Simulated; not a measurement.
What HF and r²SCAN cost for CH3OSb

CH3OSb has 6 atoms, and is taken here as neutral and with spin multiplicity 1. A run at the r²SCAN-D4/def2-SVP level (69 basis functions) finished in 1.4 s, on 2 threads of an Intel Xeon at 2.7 GHz. Every run below took under ten seconds.

Neighbour distances: C–Sb 2.23 Å, C–O 1.40 Å, O–H 0.96 Å, C–H 1.09 Å. Single points, computed with an electronic-structure code. Each one ran with 2 threads of an Intel Xeon at 2.7 GHz.

Method     Basis                    Energy (hartree)  Wall time  Notes
r²SCAN-D4  def2-SVP (69 functions)  −355.22364        1.4 s      no search from other starts; core potential
HF         STO-3G (40 functions)    −6364.25241       0.55 s

No cost ratio is given, since the runs differ in settings.

The r²SCAN-D4/def2-SVP run was launched with:
    dft run input.yaml --threads 2 --pin off --max-ram 4350MiB --events-out events.jsonl --progress --plain --runs-dir runs

Each time is the wall time of a single run on a shared host, where other jobs can slow it. The times of the program are those of a development build of December 2026. Unless noted, its times include a search for a lower state from other starts. The results hold for the settings shown, and need not be converged.
